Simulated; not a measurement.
# Mn3Ir: results and run times by method

The system is a crystal of composition Mn3Ir. A relaxation of cell and atoms at the r²SCAN level (8 atoms, 9×9×10 k mesh) took 12 min, on 4 threads of an Arm Neoverse V2.

Starting cell: 8 atoms, space group P6_3/mmc, edges of 5.164, 5.164 and 4.057 Å, angles of 90°, 90° and 120°, 11.71 Å³ per atom. Relaxations of cell and atoms, computed with an electronic-structure code. Further output: populations. Settings: a 9×9×10 k mesh; spin-polarised.

| Method | Basis | Relaxed volume (Å³/atom) | Gap (eV) | Wall time | Hardware |
| --- | --- | --- | --- | --- | --- |
| PBE | PAW, 420 eV | 11.68 | none | 16 min | 1 thread, Arm Neoverse V2 |
| r²SCAN | PAW, 500 eV | 14.31 | none | 12 min | 4 threads, Arm Neoverse V2 |

No cost ratio is given, since the runs differ in hardware and settings.

The r²SCAN run was launched with `dft run input.yaml --threads 4 --pin off --max-ram 8192MiB --backend cpu --events-out ev --progress --plain --runs-dir out`.

Each time is the wall time of a single run on a shared host, where other jobs can slow it. The program was a development build of December 2026, and later builds may differ in speed. With spin, its times can include a search for a lower state. Some runs may not have reached the lowest state. The results hold for the settings shown, and need not be converged.
